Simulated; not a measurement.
# How long does CCSD(T) take for SnI3Cl?

SnI3Cl has 5 atoms, and is taken here as neutral and with spin multiplicity 3, which need not be its ground state. A run at the CCSD(T)/def2-SVP level (122 basis functions) finished in 4.3 min, on 2 threads of an Arm Neoverse V2. Every run below took under five minutes.

Neighbour distances: I–I 3.28 Å, Sn–I 2.77 to 3.06 Å, Sn–Cl 2.38 Å. Single points, run with an electronic-structure code. Settings: unrestricted; core potential. Each one ran with 2 threads of an Arm Neoverse V2.

| Method | Basis | Energy (hartree) | Correlation energy (hartree) | Wall time | Notes |
| --- | --- | --- | --- | --- | --- |
| MP2 | def2-TZVPP (242 functions) | −1564.94033 | −1.97084 | 61 s | 21 frozen orbitals |
| CCSD(T) | def2-SVP (122 functions) | −1563.40062 | −0.62701 | 4.3 min | 21 frozen orbitals |

No ratio is drawn from the two times, since the runs differ in settings.

The CCSD(T)/def2-SVP run was launched with `dft run input.yaml --threads 2 --pin off --max-ram 5220MiB --events-out events.jsonl --progress --plain --runs-dir runs`.

Times are wall-clock times, each measured once on a host shared with other jobs, which makes it rough. The program was a development build of December 2026, and later builds may differ in speed. Unless noted, its times include a search for a lower state from other starts. Results belong to these settings; their convergence is not shown here.
